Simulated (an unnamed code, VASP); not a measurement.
# CdSiSb2 at 2 levels of theory: results, times and hardware

The system is a crystal of composition CdSiSb2. A relaxation of cell and atoms at the r²SCAN+rVV10 level (8 atoms, 6×4×4 k mesh) needed 2.4 min in the unnamed code, on 4 threads of an Arm Neoverse V1.

Starting cell: 8 atoms, space group Pmn2_1, edges of 4.418, 8.808 and 6.172 Å, angles of 90°, 30.02 Å³ per atom. Relaxation of cell and atoms, run with the unnamed code. Settings: plane waves to 500 eV with PAW; a 6×4×4 k mesh; no spin polarisation. r²SCAN+rVV10 took 2.4 min on 4 threads of an Arm Neoverse V1. Result: relaxed volume 30.19 Å³/atom, no gap.

The cell is the same as at the start above. Single point with forces, stress and fields on a grid, computed with VASP 6.6.1. Settings: plane waves to 500 eV with PAW (Cd, Sb, Si); a 6×4×4 k mesh; no spin polarisation; PBEsol with 1 MPI rank on an AMD EPYC (Zen 5). Result: no gap, pressure 0.2 GPa, largest force 0.043 eV/Å.

The r²SCAN+rVV10 run was launched with `dft run input.yaml --threads 4 --pin off --max-ram 4608MiB --backend cpu --events-out ev --progress --plain --runs-dir out`.

Each time is the wall time of a single run on a host shared with other jobs, which makes it rough. The unnamed code was a development build of December 2026, and later builds may differ in speed. Results belong to these settings; their convergence is not shown here.
